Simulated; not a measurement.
How long does CCSD(T) take for C2H2BFO2?

C2H2BFO2 (SMILES FB1OC=CO1) has 8 atoms, and is taken here as neutral and with spin multiplicity 1. A run at the CCSD(T)/def2-TZVPP level (214 basis functions) took 2.5 min, on 2 threads of an Arm Neoverse V2. Every run below took under five minutes.

Neighbour distances include: B–F 1.31 Å, C–O 1.38 Å, B–O 1.37 Å, C–C 1.33 Å. Single points, computed with an electronic-structure code. Each run used 2 threads of an Arm Neoverse V2.

Method     Basis                       Energy (hartree)  Correlation energy (hartree)  HOMO–LUMO gap (eV)  Dipole (D)  Wall time  Notes
BLYP-D4    def2-TZVPP (214 functions)  −352.77667        –                             5.34                –           2.7 s
revPBE-D4  def2-TZVPP (214 functions)  −352.73427        –                             5.40                –           2.5 s
B97M-V     def2-TZVPP (214 functions)  −352.76399        –                             5.88                –           9.5 s
r²SCAN-D4  def2-TZVPP (214 functions)  −352.65888        –                             5.81                2.27        6.0 s      also forces
HSE06-D4   def2-TZVPP (214 functions)  −352.43875        –                             6.81                –           3.4 s
PBE0-D4    def2-TZVPP (214 functions)  −352.45509        –                             7.60                –           3.1 s
ωB97X-V    def2-TZVPP (214 functions)  −352.71693        –                             12.21               –           9.0 s
PBE-QIDH   def2-TZVPP (214 functions)  −352.40044        –                             –                   –           6.0 s      6 frozen orbitals
MP2        def2-QZVPP (402 functions)  −352.23871        −1.19214                      –                   –           22 s       6 frozen orbitals
RPA@PBE    def2-TZVPP (214 functions)  −352.64965        −1.68603                      –                   –           6.5 s      6 frozen orbitals
CCSD(T)    def2-TZVPP (214 functions)  −352.19222        −1.16161                      –                   –           2.5 min    6 frozen orbitals

With matching settings and hardware, PBE-QIDH/def2-TZVPP took about 2.2 times as long as BLYP-D4/def2-TZVPP, RPA@PBE/def2-TZVPP about 2.4 times and CCSD(T)/def2-TZVPP about 56 times. No ratio to BLYP-D4/def2-TZVPP is drawn for r²SCAN-D4/def2-TZVPP or MP2/def2-QZVPP, since the runs differ in settings.

The CCSD(T)/def2-TZVPP run was launched with:
    dft run in.yaml --threads 2 --pin off --events-out ev --progress --plain --max-ram 4352MiB

Each time is the wall time of a single run on a shared host, where other jobs can slow it. The program was a development build of December 2026, and later builds may differ in speed. Unless noted, its times include a search for a lower state from other starts. The results hold for the settings shown, and need not be converged.
